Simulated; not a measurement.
# The cost of calculations on Na2LiF

Na2LiF has 4 atoms, and is taken here as neutral and with spin multiplicity 1. A run at the CCSD(T)/aug-cc-pVDZ level (100 basis functions) finished in 23 s, on 1 thread of an Intel Xeon at 2.7 GHz. Every run below took under a minute.

Neighbour distances: Na–Na 3.01 Å, Na–F 1.96 to 1.97 Å, Na–Li 2.71 Å. Single points, computed with an electronic-structure code. Settings: aug-cc-pVDZ (100 functions). Hardware for each run: 1 thread of an Intel Xeon at 2.7 GHz.

| Method | Energy (hartree) | Correlation energy (hartree) | Wall time | Notes |
| --- | --- | --- | --- | --- |
| PBE | −431.67173 | – | 3.6 s |  |
| SVWN5 | −429.56539 | – | 2.7 s |  |
| B97M-V | −431.93394 | – | 26 s |  |
| HF | −430.66524 | – | 1.1 s |  |
| B3LYP-D4 | −432.06106 | – | 5.1 s |  |
| CAM-B3LYP | −431.96955 | – | 7.5 s |  |
| ωB97M-V | −431.95882 | – | 21 s |  |
| B2PLYP | −431.70935 | – | 9.9 s | 3 frozen orbitals |
| CCSD(T) | −430.94582 | −0.28056 | 23 s | 3 frozen orbitals |

With matching settings and hardware, B97M-V took about 7.3 times as long as PBE, ωB97M-V about 5.8 times and B2PLYP about 2.7 times. No ratio to PBE is drawn for CCSD(T), since the runs differ in settings.

The CCSD(T) run was launched with `dft run molecule.yaml --threads 1 --pin off --max-ram 2610MiB --events-out events.jsonl --progress --plain --runs-dir runs`.

Times are wall-clock times, each measured once on a host shared with other jobs, which makes it rough. The times of the program are those of a development build of December 2026. Unless noted, its times include a search for a lower state from other starts. Results belong to these settings; their convergence is not shown here.
